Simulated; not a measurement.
# How long does r²SCAN take for Nb12HCl?

The system is a slab of composition Nb12HCl. A run at the r²SCAN level (14 atoms, 5×5×1 k mesh) finished in 2.7 min, on 4 threads of an Arm Neoverse V1. Every run below took under five minutes.

Cell: 14 atoms, edges of 5.764, 5.764 and 22.706 Å, angles of 90°, 90° and 109.5°. Single points with forces and bands on a path, computed with an electronic-structure code. Settings: a 5×5×1 k mesh; no spin polarisation. Each one ran with 4 threads of an Arm Neoverse V1.
- PBE (plane waves to 420 eV with PAW; also fields on a grid): 2.1 min; no gap, largest force 0.759 eV/Å
- PBEsol (plane waves to 420 eV with PAW; also fields on a grid): 1.9 min; no gap, largest force 0.847 eV/Å
- r²SCAN (plane waves to 500 eV with PAW): 2.7 min; no gap, largest force 0.640 eV/Å

No ratio to PBE is drawn for r²SCAN, since the runs differ in settings. The forces show that the atoms are well away from equilibrium.

The r²SCAN run was launched with `dft run input.yaml --threads 4 --pin off --max-ram 11264MiB --backend cpu --events-out ev --progress --plain --runs-dir out`.

Times are wall-clock times, each measured once on a host shared with other jobs, which makes it rough. The times of the program are those of a development build of December 2026. The results hold for the settings shown, and need not be converged.
